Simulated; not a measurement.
# How long does r²SCAN take for BGeH5O2?

BGeH5O2 (SMILES [H][O+]=[Ge-][OH+][BH3-]) has 9 atoms, and is taken here as neutral and with spin multiplicity 1. A run at the r²SCAN-D4/def2-SVP level (99 basis functions) took 1.4 s, on 2 threads of an Intel Xeon Platinum 8488C (Sapphire Rapids).

Neighbour distances: Ge–O 1.76 to 1.98 Å, B–O 1.60 Å, O–H 0.96 Å, B–H 1.18 to 1.24 Å. Single points, computed with an electronic-structure code. Hardware for each run: 2 threads of an Intel Xeon Platinum 8488C (Sapphire Rapids).

| Method | Basis | Energy (hartree) | HOMO–LUMO gap (eV) | Wall time | Notes |
| --- | --- | --- | --- | --- | --- |
| r²SCAN-D4 | def2-SVP (99 functions) | −2254.84074 | 4.36 | 1.4 s | no search from other starts |
| HF | STO-3G (38 functions) | −2226.72511 | – | 0.24 s |  |

No ratio is drawn from the two times, since the runs differ in settings.

The r²SCAN-D4/def2-SVP run was launched with `dft run input.yaml --threads 2 --pin off --max-ram 4350MiB --events-out events.jsonl --progress --plain --runs-dir runs`.

Times are wall-clock times, each measured once on a host shared with other jobs, which makes it rough. The program was a development build of December 2026, and later builds may differ in speed. Unless noted, its times include a search for a lower state from other starts. The results hold for the settings shown, and need not be converged.
